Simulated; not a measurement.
C3H5Be at 2 levels of theory: results, times and hardware

C3H5Be has 9 atoms, and is taken here as neutral and with spin multiplicity 2. A run at the r²SCAN-D4/def2-SVP level (76 basis functions) took 3.6 s, on 1 thread of an Intel Xeon Platinum 8375C (Ice Lake). Every run below took under ten seconds.

Neighbour distances: C–C 1.35 to 1.38 Å, Be–C 1.78 to 1.97 Å, C–H 1.08 to 1.09 Å, Be–H 1.27 Å. Single points, run with an electronic-structure code. Settings: unrestricted. Each run used 1 thread of an Intel Xeon Platinum 8375C (Ice Lake).

Method     Basis                    Energy (hartree)  Wall time  Notes
r²SCAN-D4  def2-SVP (76 functions)  −131.76696        3.6 s      no search from other starts
HF         STO-3G (25 functions)    −129.42695        0.32 s

No ratio is drawn from the two times, since the runs differ in settings.

The r²SCAN-D4/def2-SVP run was launched with:
    dft run input.yaml --threads 1 --pin off --max-ram 2610MiB --events-out events.jsonl --progress --plain --runs-dir runs

Times are wall-clock times, each measured once on a shared host, where other jobs can slow it. The program was a development build of December 2026, and later builds may differ in speed. Unless noted, its times include a search for a lower state from other starts. The results hold for the settings shown, and need not be converged.
